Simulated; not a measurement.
# What RPBE and B2PLYP cost for C8H6O

C8H6O (SMILES c1ccc2occc2c1) has 15 atoms, and is taken here as neutral and with spin multiplicity 3, which need not be its ground state. A run at the B2PLYP/aug-cc-pVDZ level (261 basis functions) took 75 s, on 2 threads of an AMD EPYC 7R13 (Zen 3). Every run below took under five minutes.

Neighbour distances: C–O 1.36 Å, C–C 1.35 to 1.44 Å, C–H 1.08 Å. Single point, computed with an electronic-structure code. Settings: aug-cc-pVDZ (261 functions); unrestricted; no search from other starts. B2PLYP (9 frozen orbitals) took 75 s on 2 threads of an AMD EPYC 7R13 (Zen 3). Result: energy −383.18817 hartree.

Another geometry was used too. Neighbour distances: C–O 1.33 to 1.43 Å, C–C 1.15 to 1.59 Å, C–H 1.03 to 1.32 Å. The geometry need not be a minimum. Single point with forces, run with an electronic-structure code. Settings: cc-pVTZ (354 functions); unrestricted. RPBE took 7.5 s on one NVIDIA H100 GPU and 2 threads of an AMD EPYC 7R13 (Zen 3). Result: energy −383.52903 hartree, dipole 0.75 D.

The B2PLYP/aug-cc-pVDZ run was launched with `dft run in.yaml --threads 2 --pin off --events-out ev --progress --plain --max-ram 32768MiB --backend cpu`.

Each time is the wall time of a single run on a host shared with other jobs, which makes it rough. Other jobs may have used the GPU too. The program was a development build of December 2026, and later builds may differ in speed. Unless noted, its times include a search for a lower state from other starts. The results hold for the settings shown, and need not be converged.
